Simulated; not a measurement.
# YB6 at 8 levels of theory: results, times and hardware

YB6 has 7 atoms, and is taken here with a charge of −1 and with spin multiplicity 1. A run at the CCSD(T)/def2-TZVPD level (262 basis functions) needed 12 min, on 4 threads of an Arm Neoverse V2, building on an earlier run.

Neighbour distances: Y–B 2.30 to 2.46 Å, B–B 1.57 to 2.08 Å. Single points, run with an electronic-structure code. Settings: def2-TZVPD (262 functions); no search from other starts; core potential; started from an earlier run. Each run used 4 threads of an Arm Neoverse V2.

| Method | Energy (hartree) | Correlation energy (hartree) | HOMO–LUMO gap (eV) | Wall time | Notes |
| --- | --- | --- | --- | --- | --- |
| LDA | −185.54903 | – | 0.77 | 1.8 s |  |
| PBE-D4 | −187.06604 | – | 0.74 | 3.9 s | also forces |
| r²SCAN-D4 | −187.19258 | – | 0.78 | 6.5 s |  |
| B3LYP-D4 | −187.28316 | – | 1.44 | 3.9 s |  |
| PBE0-D4 | −187.05442 | – | 1.62 | 4.8 s |  |
| r²SCAN0-D4 | −187.14098 | – | 1.65 | 7.0 s |  |
| RPA@PBE | −187.03854 | −1.40536 | – | 8.0 s | 6 frozen orbitals |
| CCSD(T) | −186.67176 | −0.96848 | – | 12 min | 6 frozen orbitals |

No ratio to PBE-D4 is drawn for the higher levels, since the runs differ in settings. The highest filled level lies above zero in at least one run, where the extra charge is then held only by the finite basis. The T1 diagnostic reaches 0.056, so coupled cluster is less dependable here than usual.

The CCSD(T) run was launched with `dft run in.yaml --threads 4 --pin off --events-out ev --progress --plain --max-ram 4787MiB`.

Times are wall-clock times, each measured once on a host shared with other jobs, which makes it rough. The times of the program are those of a development build of December 2026. Results belong to these settings; their convergence is not shown here.
